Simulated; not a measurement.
# Timings for Ga2N2H3Br: HF and r²SCAN

Ga2N2H3Br has 8 atoms, and is taken here as neutral and with spin multiplicity 1. A run at the r²SCAN-D4/def2-SVP level (139 basis functions) took 8.1 s, on 2 threads of an Intel Xeon at 2.5 GHz (Skylake/Cascade Lake).

Neighbour distances include: Ga–Br 2.30 Å, Ga–N 1.87 to 2.31 Å, N–N 1.48 Å, Ga–H 1.56 Å. Single points, run with an electronic-structure code. Each one ran with 2 threads of an Intel Xeon at 2.5 GHz (Skylake/Cascade Lake).

| Method | Basis | Energy (hartree) | Wall time | Notes |
| --- | --- | --- | --- | --- |
| r²SCAN-D4 | def2-SVP (139 functions) | −6534.25420 | 8.1 s | no search from other starts |
| HF | STO-3G (67 functions) | −6455.67003 | 20 s |  |

No cost ratio is given, since the runs differ in settings.

The r²SCAN-D4/def2-SVP run was launched with `dft run input.yaml --threads 2 --pin off --max-ram 4350MiB --events-out events.jsonl --progress --plain --runs-dir runs`.

Each time is the wall time of a single run on a host shared with other jobs, which makes it rough. The times of the program are those of a development build of December 2026. Unless noted, its times include a search for a lower state from other starts. Results belong to these settings; their convergence is not shown here.
